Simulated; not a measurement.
MgSe: results and run times by method

MgSe has 2 atoms, and is taken here with a charge of −1 and with spin multiplicity 2. A run at the CCSDT(Q)/aug-cc-pVDZ level (63 basis functions) finished in 2.9 min, on 1 thread of an Arm Neoverse N1. Every run below took under five minutes.

Neighbour distances: Mg–Se 2.57 Å. Single points, computed with an electronic-structure code. Settings: aug-cc-pVDZ (63 functions). Each one ran with 1 thread of an Arm Neoverse N1.

Method    Energy (hartree)  Correlation energy (hartree)  Wall time  Notes
PBE       −2601.19189       –                             24 s       unrestricted
r²SCAN    −2601.63650       –                             24 s       unrestricted
HF        −2599.48852       –                             12 s       unrestricted
B3LYP     −2601.73164       –                             12 s       unrestricted
PBE0      −2601.28463       –                             7.0 s      unrestricted
ωB97M-V   −2601.52368       –                             35 s       unrestricted
B2PLYP    −2601.13478       –                             12 s       19 frozen orbitals; unrestricted
MP2       −2599.66098       −0.17465                      18 s       10 frozen orbitals; restricted open-shell; also forces
RPA@PBE   −2599.73576       −0.26877                      37 s       19 frozen orbitals; unrestricted
CCSD(T)   −2599.66123       −0.17271                      69 s       19 frozen orbitals; unrestricted
CCSDT(Q)  −2599.66336       −0.17483                      2.9 min    19 frozen orbitals; unrestricted

No ratio to PBE is drawn for the higher levels, because of different settings or searches for a lower state. The highest filled level lies above zero in at least one run, where the extra charge is then held only by the finite basis. CCSDT(Q) lies 2.13 millihartree below CCSD(T).

The CCSDT(Q) run was launched with:
    dft run in.yaml --threads 1 --pin off --events-out ev --progress --plain --max-ram 2393MiB

Each time is the wall time of a single run on a host shared with other jobs, which makes it rough. The times of the program are those of a development build of December 2026. Unless noted, its times include a search for a lower state from other starts. The results hold for the settings shown, and need not be converged.
